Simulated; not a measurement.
# Timings for TiPN3: PBE and r²SCAN

The system is a crystal of composition TiPN3. A run at the r²SCAN level (20 atoms, 5×5×6 k mesh) finished in 2.2 min, on 1 thread of an Arm Neoverse V2.

Cell: 20 atoms, space group C2/c, edges of 6.369, 6.369 and 4.961 Å, angles of 98.5°, 98.5° and 85.6°, 9.82 Å³ per atom. Single points with forces and stress, computed with an electronic-structure code. Settings: no spin polarisation.
- PBE (plane waves to 420 eV with PAW; 4×4×4 mesh): 9.1 s on 4 threads of an Arm Neoverse V1; gap 0.59 eV, pressure 5.6 GPa, largest force 0.472 eV/Å
- r²SCAN (plane waves to 500 eV with PAW; 5×5×6 mesh; also populations and field gradients): 2.2 min on 1 thread of an Arm Neoverse V2; gap 0.88 eV, pressure 0.3 GPa, largest force 0.237 eV/Å

No cost ratio is given, since the runs differ in hardware and settings.

The r²SCAN run was launched with `dft run input.yaml --threads 1 --pin off --max-ram 2560MiB --backend cpu --events-out ev --progress --plain --runs-dir out`.

Each time is the wall time of a single run on a host shared with other jobs, which makes it rough. The times of the program are those of a development build of December 2026. Gaps are read on the k mesh, which can miss the band edges. The results hold for the settings shown, and need not be converged.
